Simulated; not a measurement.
C2H6Cl3Nb: results and run times by method

C2H6Cl3Nb (SMILES [CH3][Nb]([CH3])([Cl])([Cl])[Cl]) has 12 atoms, and is taken here as neutral and with spin multiplicity 1. A geometry optimisation at the B3LYP-D4/def2-TZVP level (249 basis functions) took 49 s, on 4 threads of an Intel Xeon Platinum 8488C (Sapphire Rapids). Every run below took under a minute.

Neighbour distances at the start: Nb–Cl 2.30 to 2.33 Å, Nb–C 2.16 Å, C–H 1.11 Å. Geometry optimisations, run with an electronic-structure code. Settings: core potential.

Method     Basis                      Energy (hartree)  Dipole (D)  Wall time  Hardware
PBE-D4     def2-SVP (143 functions)   −1516.43833       1.38        22 s       4 threads, Arm Neoverse N1
r²SCAN-D4  def2-TZVP (249 functions)  −1517.55903       1.18        41 s       4 threads, Intel Xeon Platinum 8488C (Sapphire Rapids)
HF         def2-SVP (143 functions)   −1513.74244       2.01        25 s       4 threads, Arm Neoverse N1
B3LYP-D4   def2-TZVP (249 functions)  −1517.74316       1.19        49 s       4 threads, Intel Xeon Platinum 8488C (Sapphire Rapids)
PBE0-D4    def2-TZVP (249 functions)  −1517.09446       1.17        57 s       4 threads, Intel Xeon Platinum 8488C (Sapphire Rapids)

No ratio to PBE-D4/def2-SVP is drawn for r²SCAN-D4/def2-TZVP, B3LYP-D4/def2-TZVP or PBE0-D4/def2-TZVP, since the runs differ in hardware and settings.

The B3LYP-D4/def2-TZVP run was launched with:
    dft run input.yaml --threads 4 --pin off --max-ram 10240MiB --backend cpu --events-out ev --progress --plain --runs-dir out

Times are wall-clock times, each measured once on a shared host, where other jobs can slow it. The program was a development build of December 2026, and later builds may differ in speed. Unless noted, its times include a search for a lower state from other starts. The results hold for the settings shown, and need not be converged.
